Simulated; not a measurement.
# Timings for NaGaSi3H6: HF and r²SCAN

NaGaSi3H6 has 11 atoms, and is taken here as neutral and with spin multiplicity 1. A run at the r²SCAN-D4/def2-SVP level (131 basis functions) took 12 s, on 2 threads of an AMD EPYC (Zen 3).

Neighbour distances include: Ga–Si 2.64 Å, Si–Si 2.29 to 2.31 Å, Na–Si 2.96 Å, Si–H 1.49 to 1.51 Å. No bond of normal length joins NaGaSi3H5 and H, which come within 2.25 Å. Single points, run with an electronic-structure code. Each one ran with 2 threads of an AMD EPYC (Zen 3).
- r²SCAN-D4 (def2-SVP, 131 functions; no search from other starts): 12 s; energy −2958.41339 hartree
- HF (STO-3G, 60 functions): 11 s; energy −2920.67726 hartree

No cost ratio is given, since the runs differ in settings.

The r²SCAN-D4/def2-SVP run was launched with `dft run input.yaml --threads 2 --pin off --max-ram 4350MiB --events-out events.jsonl --progress --plain --runs-dir runs`.

Times are wall-clock times, each measured once on a host shared with other jobs, which makes it rough. The program was a development build of December 2026, and later builds may differ in speed. Unless noted, its times include a search for a lower state from other starts. Results belong to these settings; their convergence is not shown here.
